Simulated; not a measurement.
CH7BGeSe: results and run times by method

CH7BGeSe (SMILES C[Se][BH][GeH3]) has 11 atoms, and is taken here as neutral and with spin multiplicity 1. A run at the CCSD(T)/def2-TZVPP level (256 basis functions) finished in 5.4 min, on 4 threads of an Arm Neoverse V1. Every run below took under ten minutes.

Neighbour distances include: C–Se 1.95 Å, B–Se 1.88 Å, B–Ge 2.06 Å, Ge–H 1.54 Å. Single points, computed with an electronic-structure code. Each run used 4 threads of an Arm Neoverse V1.

Method      Basis                       Energy (hartree)  Correlation energy (hartree)  HOMO–LUMO gap (eV)  Dipole (D)  Wall time  Notes
BLYP-D4     def2-TZVPP (256 functions)  −4545.80938       –                             3.94                –           2.6 s
revPBE-D4   def2-TZVPP (256 functions)  −4545.39489       –                             3.97                –           2.7 s
B97M-V      def2-TZVPP (256 functions)  −4544.93966       –                             4.38                –           13 s
r²SCAN-D4   def2-TZVPP (256 functions)  −4545.68670       –                             4.36                1.53        7.0 s      also forces
HSE06-D4    def2-TZVPP (256 functions)  −4545.11911       –                             5.04                –           5.5 s
PBE0-D4     def2-TZVPP (256 functions)  −4545.12110       –                             5.81                –           5.5 s
r²SCANh-D4  def2-TZVPP (256 functions)  −4545.67413       –                             5.04                –           7.5 s
B2PLYP      def2-TZVPP (256 functions)  −4544.92963       –                             –                   –           8.5 s      20 frozen orbitals
MP2         def2-QZVPP (502 functions)  −4543.36134       −1.40786                      –                   –           43 s       20 frozen orbitals
RPA@PBE     def2-TZVPP (256 functions)  −4543.14818       −1.35533                      –                   –           7.0 s      20 frozen orbitals
CCSD(T)     def2-TZVPP (256 functions)  −4542.75864       −0.89730                      –                   –           5.4 min    20 frozen orbitals

At the same numerical settings on the same kind of machine, B2PLYP/def2-TZVPP took about 3.3 times as long as BLYP-D4/def2-TZVPP, RPA@PBE/def2-TZVPP about 2.7 times and CCSD(T)/def2-TZVPP about 130 times. No ratio to BLYP-D4/def2-TZVPP is drawn for r²SCAN-D4/def2-TZVPP or MP2/def2-QZVPP, since the runs differ in settings.

The CCSD(T)/def2-TZVPP run was launched with:
    dft run in.yaml --threads 4 --pin off --events-out ev --progress --plain --max-ram 10444MiB

Times are wall-clock times, each measured once on a host shared with other jobs, which makes it rough. The times of the program are those of a development build of December 2026. Unless noted, its times include a search for a lower state from other starts. Results belong to these settings; their convergence is not shown here.
